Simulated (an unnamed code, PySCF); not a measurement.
# C4H9NO2 at 5 levels of theory: results, times and hardware

C4H9NO2 (SMILES CNC(=O)COC) has 16 atoms, and is taken here as neutral and with spin multiplicity 1. A run at the CCSD(T)/def2-SVP level (143 basis functions) took 33 s in the unnamed code, on 4 threads of an Arm Neoverse V2.

Neighbour distances include: C–O 1.21 to 1.41 Å, C–N 1.35 to 1.44 Å, C–C 1.53 Å, N–H 1.01 Å. TDDFT calculations with polarisability, computed with PySCF 2.14.0 (with in-house routines). Settings: density fitting. Each one ran with 1 thread of an Arm Neoverse V1.
- BP86 (6-31++G**, 180 functions; 3 singlets and 2 triplets; continuum solvent, methanol): lowest singlet excitation 5.30 eV, HOMO–LUMO gap 5.17 eV
- PBE0 (def2-SVPD, 218 functions; 6 singlets and 2 triplets): lowest singlet excitation 5.66 eV, HOMO–LUMO gap 7.56 eV

Another geometry was used too. Neighbour distances include: C–O 1.22 to 1.40 Å, C–N 1.35 to 1.44 Å, C–C 1.53 Å, N–H 1.01 Å. Single points, run with the unnamed code. Each run used 4 threads of an Arm Neoverse V2.
- MP2 (def2-TZVPP, 343 functions; 7 frozen orbitals): 8.1 s; energy −362.38038 hartree, correlation energy −1.35043 hartree
- CCSD(T) (def2-SVP, 143 functions; 7 frozen orbitals): 33 s; energy −361.79103 hartree, correlation energy −1.17745 hartree

No ratio is drawn from the two times, since the runs differ in settings.

Neighbour distances include: C–O 1.21 to 1.41 Å, C–N 1.35 to 1.44 Å, C–C 1.53 Å, N–H 1.01 Å. Single point, computed with the unnamed code. Settings: def2-SVP (143 functions); no search from other starts. r²SCAN-D4 took 1.8 s on 4 threads of an Arm Neoverse V2. Result: energy −362.56935 hartree.

The CCSD(T)/def2-SVP run was launched with `dft run input.yaml --threads 4 --pin off --max-ram 7830MiB --events-out events.jsonl --progress --plain --runs-dir runs`.

Each time is the wall time of a single run on a host shared with other jobs, which makes it rough. The times of the unnamed code are those of a development build of December 2026. Unless noted, its times include a search for a lower state from other starts. The results hold for the settings shown, and need not be converged.
